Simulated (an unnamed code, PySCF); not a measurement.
# C2H3O at 12 levels of theory: results, times and hardware

C2H3O has 6 atoms, and is taken here with a charge of −1 and with spin multiplicity 1. A run at the CCSD(T)/def2-QZVPPD level (288 basis functions) needed 3.6 min in the unnamed code, on 4 threads of an Intel Xeon 6975P-C (Granite Rapids).

Neighbour distances: C–O 1.23 Å, C–C 1.56 Å, C–H 1.10 to 1.11 Å. Single points, run with the unnamed code. Each one ran with 4 threads of an Intel Xeon 6975P-C (Granite Rapids).

| Method | Basis | Energy (hartree) | Correlation energy (hartree) | Wall time | Notes |
| --- | --- | --- | --- | --- | --- |
| LDA | def2-TZVPPD | −151.98555 | – | 0.31 s |  |
| PBE-D4 | def2-TZVPPD | −153.07761 | – | 0.49 s |  |
| r²SCAN-D4 | def2-TZVPPD | −153.16512 | – | 0.78 s |  |
| B3LYP-D4 | def2-TZVPPD | −153.26676 | – | 0.54 s |  |
| PBE0-D4 | def2-SVPD (87 functions) | −152.90447 | – | 0.27 s |  |
| ωB97M-V | def2-TZVPPD | −153.19366 | – | 1.4 s |  |
| B2PLYP | def2-TZVPPD | −153.13430 | – | 1.1 s | 3 frozen orbitals |
| CCSD(T) | def2-TZVPPD | −152.95197 | −0.62412 | 5.8 s | 3 frozen orbitals |
| CCSD(T) | def2-QZVPPD (288 functions) | −152.99371 | −0.65887 | 3.6 min | 3 frozen orbitals |

At the same numerical settings on the same kind of machine, B2PLYP/def2-TZVPPD took about 0.77 times as long as ωB97M-V/def2-TZVPPD, and CCSD(T)/def2-TZVPPD about 4.0 times. A ratio under one can come from fewer iterations or a quieter host. No ratio to ωB97M-V/def2-TZVPPD is drawn for CCSD(T)/def2-QZVPPD, since the runs differ in settings.

Another geometry was used too. Neighbour distances: C–O 1.23 Å, C–C 1.57 Å, C–H 1.10 to 1.12 Å. Single points, computed with PySCF 2.14.0 (with in-house routines). Settings: ma-def2-TZVP (123 functions); density fitting. Each one ran with 1 thread of an Arm Neoverse V1.

| Method | Energy (hartree) | HOMO–LUMO gap (eV) |
| --- | --- | --- |
| PBE-D3(BJ) | −153.07973 | 1.37 |
| r²SCAN-D3(BJ) | −153.16658 | 1.59 |
| HF | −152.32695 | 6.27 |
| PBE0-D3(BJ) | −153.07490 | 2.59 |

No ratio to PBE-D3(BJ) is drawn for r²SCAN-D3(BJ) or PBE0-D3(BJ), because of different settings or a very short run. The highest filled level lies above zero in at least one run, where the extra charge is then held only by the finite basis.

The CCSD(T)/def2-QZVPPD run was launched with `dft run input.yaml --threads 4 --pin off --max-ram 10240MiB --backend cpu --events-out ev --progress --plain --runs-dir out`.

Times are wall-clock times, each measured once on a host shared with other jobs, which makes it rough. The times of the unnamed code are those of a development build of December 2026. Unless noted, its times include a search for a lower state from other starts. Results belong to these settings; their convergence is not shown here.
